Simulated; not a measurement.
# Timings for AlSi2NH8: PBE, CCSD(T) and more

AlSi2NH8 has 12 atoms, and is taken here as neutral and with spin multiplicity 1. A run at the CCSD(T)/def2-TZVPP level (269 basis functions) finished in 1.8 min, on 4 threads of an Arm Neoverse V2. Every run below took under five minutes.

Neighbour distances include: Si–Si 2.33 Å, Al–Si 2.49 Å, Si–N 1.84 Å, Al–N 2.06 Å. Single points, computed with an electronic-structure code. Hardware for each run: 4 threads of an Arm Neoverse V2.

| Method | Basis | Energy (hartree) | Correlation energy (hartree) | HOMO–LUMO gap (eV) | Dipole (D) | Wall time | Notes |
| --- | --- | --- | --- | --- | --- | --- | --- |
| PBE-D4 | def2-TZVPP (269 functions) | −880.54940 | – | 3.83 | 3.43 | 3.0 s | also forces |
| r²SCAN-D4 | def2-TZVPP (269 functions) | −880.94659 | – | 4.34 | 3.54 | 6.0 s | also forces |
| PBE0-D4 | def2-TZVPP (269 functions) | −880.63996 | – | 5.58 | – | 3.7 s |  |
| ωB97M-V | def2-TZVPP (269 functions) | −880.95489 | – | 9.08 | 3.45 | 15 s | also forces |
| ωB97X-V | def2-TZVPP (269 functions) | −880.91059 | – | 9.60 | – | 10 s |  |
| B2PLYP | def2-TZVPP (269 functions) | −880.64422 | – | – | – | 6.5 s | 16 frozen orbitals |
| MP2 | def2-QZVPP (507 functions) | −879.59641 | −0.59799 | – | – | 26 s | 16 frozen orbitals |
| CCSD(T) | def2-TZVPP (269 functions) | −879.61529 | −0.64434 | – | – | 1.8 min | 16 frozen orbitals |

With matching settings and hardware, r²SCAN-D4/def2-TZVPP took about 2.0 times as long as PBE-D4/def2-TZVPP, and ωB97M-V/def2-TZVPP about 4.8 times. No ratio to PBE-D4/def2-TZVPP is drawn for the other higher levels, since the runs differ in settings.

The CCSD(T)/def2-TZVPP run was launched with `dft run in.yaml --threads 4 --pin off --events-out ev --progress --plain --max-ram 10444MiB`.

Times are wall-clock times, each measured once on a shared host, where other jobs can slow it. The times of the program are those of a development build of December 2026. Unless noted, its times include a search for a lower state from other starts. Results belong to these settings; their convergence is not shown here.
